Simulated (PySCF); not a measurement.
# C5H7F3GeO: results and run times by method

C5H7F3GeO (SMILES FC(F)(F)OC1=C[CH2][GeH2][CH2]1) has 17 atoms, and is taken here as neutral and with spin multiplicity 1. An NMR calculation at the PBE0/pcSseg-1 level (229 basis functions) took 50 s in PySCF, on 1 thread of an Arm Neoverse V1. Every run below took under five minutes.

Neighbour distances include: Ge–C 1.97 Å, C–F 1.32 to 1.33 Å, C–O 1.34 to 1.38 Å, C–C 1.34 to 1.50 Å. NMR calculations, computed with PySCF 2.14.0 (with in-house routines). Settings: pcSseg-1 (229 functions); density fitting. Each one ran with 1 thread of an Arm Neoverse V1.
- CAM-B3LYP: 71 s; mean C shielding 95.7 ppm, mean H shielding 28.26 ppm, HOMO–LUMO gap 9.89 eV
- PBE0 (continuum solvent, methanol): 50 s; mean C shielding 99.0 ppm, mean H shielding 28.05 ppm, HOMO–LUMO gap 7.43 eV

No ratio is drawn from the two times, since the runs differ in settings.

Each time is the wall time of a single run on a shared host, where other jobs can slow it. Results belong to these settings; their convergence is not shown here.
